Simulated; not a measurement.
# What PBE and PBE0 cost for CuAl3

CuAl3 has 4 atoms, and is taken here with a charge of +1 and with spin multiplicity 2. A run at the PBE0-D4/def2-TZVP level (156 basis functions) needed 8.0 s, on 4 threads of an Arm Neoverse N1, building on an earlier run. Every run below took under a minute.

Neighbour distances: Cu–Al 2.43 Å, Al–Al 2.64 Å. Single points, computed with an electronic-structure code. Settings: def2-TZVP (156 functions); unrestricted; no search from other starts; started from an earlier run. Hardware for each run: 4 threads of an Arm Neoverse N1.

| Method | Energy (hartree) | Wall time |
| --- | --- | --- |
| PBE-D4 | −2366.97140 | 4.8 s |
| r²SCAN-D4 | −2367.50347 | 14 s |
| PBE0-D4 | −2367.01042 | 8.0 s |

No ratio to PBE-D4 is drawn for r²SCAN-D4 or PBE0-D4, because of a start from an earlier run.

The PBE0-D4 run was launched with `dft run in.yaml --threads 4 --pin off --events-out ev --progress --plain --max-ram 3916MiB`.

Times are wall-clock times, each measured once on a shared host, where other jobs can slow it. The times of the program are those of a development build of December 2026. The results hold for the settings shown, and need not be converged.
